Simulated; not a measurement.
Timings for Na16I13Br3: r²SCAN and HSE06

The system is a periodic cell of composition Na16I13Br3. A run at the HSE06 level (64 atoms, 1×1×1 k mesh) finished in 45 s, on one NVIDIA GB300 GPU and 8 threads of an Arm Neoverse V2. Every run below took under a minute.

Cell: 64 atoms, space group P1, edges of 12.645 Å, angles of 90°, 31.60 Å³ per atom. Single points with forces, populations and analysis of states, run with an electronic-structure code. Settings: a 1×1×1 k mesh; no spin polarisation. Each one ran with one NVIDIA GB300 GPU and 8 threads of an Arm Neoverse V2.

Method  Basis        Gap (eV)  Largest force (eV/Å)  Wall time
r²SCAN  PAW, 500 eV  4.44      0.012                 6.9 s
HSE06   PAW, 420 eV  4.71      0.009                 45 s

No ratio is drawn from the two times, since the runs differ in settings.

The HSE06 run was launched with:
    dft run in.yaml --threads 8 --pin off --max-ram 118750MiB --runs-dir r --events-out ev --progress --plain --backend cuda --devices 0,

Times are wall-clock times, each measured once on a host shared with other jobs, which makes it rough. Other jobs may have used the GPU too. The program was a development build of December 2026, and later builds may differ in speed. Gaps are read on the k mesh, which can miss the band edges. Results belong to these settings; their convergence is not shown here.
